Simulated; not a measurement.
Timings for C6H5ClO2: HF and r²SCAN

C6H5ClO2 (SMILES O=CC1=CC(=O)CC1Cl) has 14 atoms, and is taken here as neutral and with spin multiplicity 1. A run at the r²SCAN-D4/def2-SVP level (155 basis functions) finished in 2.4 s, on 4 threads of an Arm Neoverse V1.

Neighbour distances: C–Cl 1.80 Å, C–O 1.20 Å, C–C 1.34 to 1.53 Å, C–H 1.08 to 1.11 Å. Single points, run with an electronic-structure code. Hardware for each run: 4 threads of an Arm Neoverse V1.

Method     Basis                     Energy (hartree)  Wall time  Notes
r²SCAN-D4  def2-SVP (155 functions)  −841.60291        2.4 s      no search from other starts
HF         STO-3G (54 functions)     −829.55168        0.28 s

No ratio is drawn from the two times, since the runs differ in settings.

The r²SCAN-D4/def2-SVP run was launched with:
    dft run input.yaml --threads 4 --pin off --max-ram 7830MiB --events-out events.jsonl --progress --plain --runs-dir runs

Each time is the wall time of a single run on a host shared with other jobs, which makes it rough. The times of the program are those of a development build of December 2026. Unless noted, its times include a search for a lower state from other starts. Results belong to these settings; their convergence is not shown here.
